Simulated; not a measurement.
# Timings for Na4Fe4As4: PBE, r²SCAN and more

The system is a slab of composition Na4Fe4As4. A run at the r²SCAN level (12 atoms, 10×10×1 k mesh) took 86 s, on 4 threads of an Arm Neoverse V1. Every run below took under five minutes.

Cell: 12 atoms, edges of 3.838, 3.838 and 30.020 Å, angles of 90°. Single points, run with an electronic-structure code. Settings: a 10×10×1 k mesh; no spin polarisation. Each one ran with 4 threads of an Arm Neoverse V1.

| Method | Basis | Gap (eV) | Largest force (eV/Å) | Wall time | Notes |
| --- | --- | --- | --- | --- | --- |
| LDA | PAW, 420 eV | none | – | 25 s |  |
| PBE | PAW, 420 eV | none | 0.101 | 25 s | also forces |
| r²SCAN | PAW, 500 eV | none | – | 86 s | also fields on a grid |

No ratio to PBE is drawn for r²SCAN, since the runs differ in settings.

The r²SCAN run was launched with `dft run input.yaml --threads 4 --pin off --max-ram 8192MiB --backend cpu --events-out ev --progress --plain --runs-dir out`.

Each time is the wall time of a single run on a host shared with other jobs, which makes it rough. The program was a development build of December 2026, and later builds may differ in speed. The results hold for the settings shown, and need not be converged.
